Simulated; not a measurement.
# CH3CuF3OP at 2 levels of theory: results, times and hardware

CH3CuF3OP (SMILES C[O][Cu-][P+](F)(F)F) has 10 atoms, and is taken here as neutral and with spin multiplicity 3, which need not be its ground state. A run at the r²SCAN-D4/def2-SVP level (134 basis functions) took 15 s, on 2 threads of an AMD EPYC 7R43 (Zen 3). Every run below took under a minute.

Neighbour distances include: Cu–P 2.25 Å, Cu–O 1.78 Å, P–F 1.60 to 1.78 Å, C–O 1.37 Å. Single points, computed with an electronic-structure code. Settings: unrestricted. Each one ran with 2 threads of an AMD EPYC 7R43 (Zen 3).
- r²SCAN-D4 (def2-SVP, 134 functions; no search from other starts): 15 s; energy −2395.64058 hartree
- HF (STO-3G, 55 functions): 40 s; energy −2364.38883 hartree

No ratio is drawn from the two times, since the runs differ in settings. ⟨S²⟩ of the unrestricted determinant reaches 3.15, against 2.00 for a pure spin state.

The r²SCAN-D4/def2-SVP run was launched with `dft run input.yaml --threads 2 --pin off --max-ram 6090MiB --events-out events.jsonl --progress --plain --runs-dir runs`.

Times are wall-clock times, each measured once on a host shared with other jobs, which makes it rough. The times of the program are those of a development build of December 2026. Unless noted, its times include a search for a lower state from other starts. Results belong to these settings; their convergence is not shown here.
